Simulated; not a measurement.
# Al2O3: results and run times by method

The system is a crystal of composition Al2O3. A relaxation of cell and atoms at the r²SCAN level (10 atoms, 10×10×4 k mesh) finished in 97 s, on 2 threads of an Intel Xeon Platinum 8124M (Skylake/Cascade Lake). Every run below took under five minutes.

Starting cell: 10 atoms, space group Cmcm, edges of 4.672, 4.672 and 7.045 Å, angles of 90°, 90° and 146.7°, 8.43 Å³ per atom. Relaxations of cell and atoms, computed with an electronic-structure code. Settings: no spin polarisation.

| Method | Basis | k mesh | Relaxed volume (Å³/atom) | Gap (eV) | Wall time | Hardware |
| --- | --- | --- | --- | --- | --- | --- |
| LDA | PAW, 420 eV | 8×8×4 | 7.95 | 4.88 | 35 s | 2 threads, Intel Xeon Platinum 8259CL (Cascade Lake) |
| r²SCAN | PAW, 500 eV | 10×10×4 | 8.17 | 5.58 | 97 s | 2 threads, Intel Xeon Platinum 8124M (Skylake/Cascade Lake) |

No ratio is drawn from the two times, since the runs differ in hardware and settings.

The r²SCAN run was launched with `dft run input.yaml --threads 2 --pin off --max-ram 5120MiB --backend cpu --events-out ev --progress --plain --runs-dir out`.

Times are wall-clock times, each measured once on a shared host, where other jobs can slow it. The times of the program are those of a development build of December 2026. Gaps are read on the k mesh, which can miss the band edges. Results belong to these settings; their convergence is not shown here.
